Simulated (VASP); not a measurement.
# The cost of calculations on LiFeAsHO5

The system is a periodic cell of composition LiFeAsHO5. A run at the r²SCAN level (18 atoms, 4×4×3 k mesh) finished in 1.8 h in VASP, with 1 MPI rank on an Intel Xeon.

Cell: 18 atoms, space group P-1, edges of 5.265, 5.484 and 7.393 Å, angles of 110.7°, 105.3° and 98.2°, 10.33 Å³ per atom. Single points with forces, stress, populations and field gradients, run with VASP 6.6.1. Settings: a 4×4×3 k mesh; spin-polarised.

| Method | Basis | Gap (eV) | Pressure (GPa) | Largest force (eV/Å) | Net moment (μB) | Wall time | Hardware | Notes |
| --- | --- | --- | --- | --- | --- | --- | --- | --- |
| PBE+U | PAW (As, Fe, H, Li_sv, O), 520 eV | 2.81 | – | 0.461 | 0.00 | 5.9 min | 4 MPI ranks, AMD EPYC 7R13 (Zen 3) | U = 5 eV on Fe |
| r²SCAN | PAW (As, Fe, H, Li_sv, O), 720 eV | 1.16 | −1.2 | 0.484 | 10.00 | 1.8 h | 1 MPI rank, Intel Xeon |  |

No ratio is drawn from the two times, since the runs differ in hardware and settings. The time of r²SCAN includes a first step with PBE, which took 40 min.

Each step of the r²SCAN run was launched with `mpirun -np 1 vasp_std > vasp.out`.

Times are wall-clock times, each measured once on a host shared with other jobs, which makes it rough. Gaps are read on the k mesh, which can miss the band edges. Results belong to these settings; their convergence is not shown here.
